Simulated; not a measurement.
# Timings for ReO4: PBE, PBE0 and more

ReO4 has 5 atoms, and is taken here with a charge of −1 and with spin multiplicity 3, which need not be its ground state. A run at the PBE0-D4/def2-TZVPD level (203 basis functions) finished in 6.0 s, on 4 threads of an AMD EPYC 9R45 (Zen 5). Every run below took under a minute.

Neighbour distances: Re–O 1.73 Å. Single points, computed with an electronic-structure code. Settings: def2-TZVPD (203 functions); unrestricted; no search from other starts; core potential. Each one ran with 4 threads of an AMD EPYC 9R45 (Zen 5).
- PBE-D4 (started from an earlier run): 2.6 s; energy −379.20274 hartree
- r²SCAN-D4 (started from an earlier run): 11 s; energy −379.33797 hartree
- PBE0-D4: 6.0 s; energy −379.08279 hartree

No ratio to PBE-D4 is drawn for r²SCAN-D4 or PBE0-D4, because of different settings or a start from an earlier run. The highest filled level lies above zero in at least one run, where the extra charge is then held only by the finite basis.

The PBE0-D4 run was launched with `dft run in.yaml --threads 4 --pin off --events-out ev --progress --plain --max-ram 3916MiB`.

Each time is the wall time of a single run on a shared host, where other jobs can slow it. The times of the program are those of a development build of December 2026. Results belong to these settings; their convergence is not shown here.
